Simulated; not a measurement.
# C3H6N: results and run times by method

C3H6N (SMILES CCC#[NH+]) has 10 atoms, and is taken here with a charge of +1 and with spin multiplicity 1. A run at the CCSD(T)/def2-TZVPP level (208 basis functions) finished in 81 s, on 2 threads of an Arm Neoverse V1.

Neighbour distances: C–N 1.14 Å, C–C 1.43 to 1.54 Å, N–H 1.01 Å, C–H 1.09 to 1.10 Å. Single points, run with an electronic-structure code. Settings: def2-TZVPP (208 functions). Each run used 2 threads of an Arm Neoverse V1.

| Method | Energy (hartree) | Correlation energy (hartree) | HOMO–LUMO gap (eV) | Wall time | Notes |
| --- | --- | --- | --- | --- | --- |
| PBE-D4 | −172.22622 | – | – | 2.1 s |  |
| r²SCAN-D4 | −172.34404 | – | – | 4.3 s |  |
| B3LYP-D4 | −172.46265 | – | – | 2.3 s |  |
| PBE0-D4 | −172.24164 | – | 9.01 | 2.8 s |  |
| ωB97M-V | −172.36740 | – | – | 8.5 s |  |
| CCSD(T) | −172.08237 | −0.73657 | – | 81 s | 4 frozen orbitals |

On like hardware and at like settings, r²SCAN-D4 took about 2.0 times as long as PBE-D4, ωB97M-V about 4.0 times and CCSD(T) about 38 times.

The CCSD(T) run was launched with `dft run in.yaml --threads 2 --pin off --events-out ev --progress --plain --max-ram 4352MiB`.

Times are wall-clock times, each measured once on a host shared with other jobs, which makes it rough. The program was a development build of December 2026, and later builds may differ in speed. Unless noted, its times include a search for a lower state from other starts. The results hold for the settings shown, and need not be converged.
